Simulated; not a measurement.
# C10F2: results and run times by method

The system is a slab of composition C10F2. A run at the HSE06 level (12 atoms, 9×9×1 k mesh) finished in 35 s, on 2 threads of an Intel Xeon 6975P-C (Granite Rapids). Every run below took under a minute.

Cell: 12 atoms, edges of 2.525, 2.525 and 25.284 Å, angles of 90°, 90° and 120°. Single points with fields on a grid, computed with an electronic-structure code. Settings: plane waves to 420 eV with PAW; no spin polarisation. Each one ran with 2 threads of an Intel Xeon 6975P-C (Granite Rapids).

| Method | k mesh | Gap (eV) | Wall time | Notes |
| --- | --- | --- | --- | --- |
| PBE | 18×18×1 | 4.45 | 6.6 s | also forces |
| HSE06 | 9×9×1 | 5.75 | 35 s |  |

No cost ratio is given, since the runs differ in settings.

Another structure of this composition, at the start: 12 atoms, edges of 2.516, 2.516 and 25.250 Å, angles of 90°, 90° and 120°. Relaxation of the atoms, computed with an electronic-structure code. Further output: fields on a grid. Settings: plane waves to 500 eV with PAW; a 15×15×1 k mesh; no spin polarisation. r²SCAN+rVV10 took 55 s on 2 threads of an AMD EPYC 9R45 (Zen 5). Result: gap 4.74 eV.

The HSE06 run was launched with `dft run input.yaml --threads 2 --pin off --max-ram 5120MiB --backend cpu --events-out ev --progress --plain --runs-dir out`.

Times are wall-clock times, each measured once on a shared host, where other jobs can slow it. The program was a development build of December 2026, and later builds may differ in speed. Gaps lie between the cell's highest filled and lowest empty level on the k mesh. Results belong to these settings; their convergence is not shown here.
